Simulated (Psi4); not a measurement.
# SnH2OCl at 3 levels of theory: results, times and hardware

SnH2OCl (SMILES [OH][SnH][Cl]) has 5 atoms, and is taken here as neutral and with spin multiplicity 4, which need not be its ground state. A run at the MP3/def2-SVPD level (98 basis functions) finished in 19 s in Psi4, on 1 thread of an Intel Xeon Platinum 8488C (Sapphire Rapids). Every run below took under five minutes.

Neighbour distances: Sn–Cl 2.35 Å, Sn–O 1.96 Å, Sn–H 1.74 Å, O–H 0.96 Å. Single points, run with Psi4 1.11. Settings: def2-SVPD (98 functions); unrestricted; core potential. Each one ran with 1 thread of an Intel Xeon Platinum 8488C (Sapphire Rapids).

| Method | Energy (hartree) | Correlation energy (hartree) | Dipole (D) | Wall time | Notes |
| --- | --- | --- | --- | --- | --- |
| ωB97X-V | −750.38354 | – | 3.13 | 2.5 min |  |
| DSD-PBEP86 | −749.58005 | – | – | 41 s | 10 frozen orbitals; density fitting for correlation |
| MP3 | −748.92706 | −0.45453 | – | 19 s | 10 frozen orbitals |

No ratio to ωB97X-V is drawn for DSD-PBEP86 or MP3, since the runs differ in settings.

The MP3 run was launched with `python job.py`.

Times are wall-clock times, each measured once on a host shared with other jobs, which makes it rough. Results belong to these settings; their convergence is not shown here.
